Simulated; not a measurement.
# The cost of calculations on Sn9AsH16

Sn9AsH16 has 26 atoms, and is taken here with a charge of +1 and with spin multiplicity 3, which need not be its ground state. A run at the PBE0-D4/def2-TZVP level (594 basis functions) needed 25 s, on one NVIDIA H100 GPU and 2 threads of an AMD EPYC 7R13 (Zen 3). Every run below took under a minute.

Neighbour distances: Sn–Sn 2.80 Å, Sn–As 2.66 Å, Sn–H 1.71 to 1.72 Å, As–H 1.51 Å. Single points, computed with an electronic-structure code. Settings: def2-TZVP (594 functions); unrestricted; no search from other starts; density fitting; core potential. Each run used one NVIDIA H100 GPU and 2 threads of an AMD EPYC 7R13 (Zen 3).
- PBE-D4 (started from an earlier run): 17 s; energy −4173.65943 hartree
- PBE0-D4: 25 s; energy −4173.81513 hartree

No ratio is drawn from the two times, since the runs differ in settings.

The PBE0-D4 run was launched with `dft run in.yaml --threads 2 --pin off --events-out ev --progress --plain --max-ram 32768MiB --backend cuda --devices 0, --max-vram 18GiB`.

Times are wall-clock times, each measured once on a shared host, where other jobs can slow it. Other jobs may have used the GPU too. The program was a development build of December 2026, and later builds may differ in speed. The results hold for the settings shown, and need not be converged.
